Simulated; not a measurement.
# SiCl4: results and run times by method

SiCl4 has 5 atoms, and is taken here as neutral and with spin multiplicity 3, which need not be its ground state. A run at the MP2/def2-QZVPP level (350 basis functions) finished in 53 s, on one NVIDIA H100 GPU and 1 thread of an AMD EPYC 7R13 (Zen 3). Every run below took under a minute.

Neighbour distances: Si–Cl 2.02 Å. Single points, computed with an electronic-structure code. Settings: unrestricted. Each run used one NVIDIA H100 GPU and 1 thread of an AMD EPYC 7R13 (Zen 3).

| Method | Basis | Energy (hartree) | Correlation energy (hartree) | Wall time | Notes |
| --- | --- | --- | --- | --- | --- |
| PBE | def2-TZVP (185 functions) | −2129.43615 | – | 29 s |  |
| r²SCAN | def2-TZVP (185 functions) | −2130.17452 | – | 39 s |  |
| B3LYP | def2-TZVP (185 functions) | −2130.38189 | – | 20 s |  |
| PBE0 | def2-TZVP (185 functions) | −2129.58271 | – | 24 s |  |
| ωB97M-V | def2-TZVP (185 functions) | −2130.18629 | – | 23 s |  |
| B2PLYP | def2-TZVP (185 functions) | −2129.64872 | – | 30 s | 25 frozen orbitals |
| MP2 | def2-QZVPP (350 functions) | −2127.91867 | −0.94199 | 53 s | 25 frozen orbitals |

No ratio to PBE/def2-TZVP is drawn for the higher levels, because of different settings or searches for a lower state.

The MP2/def2-QZVPP run was launched with `dft run in.yaml --threads 1 --pin off --events-out ev --progress --plain --max-ram 16896MiB --backend cuda --devices 0, --max-vram 18GiB`.

Each time is the wall time of a single run on a shared host, where other jobs can slow it. Other jobs may have used the GPU too. The times of the program are those of a development build of December 2026. Unless noted, its times include a search for a lower state from other starts. Results belong to these settings; their convergence is not shown here.
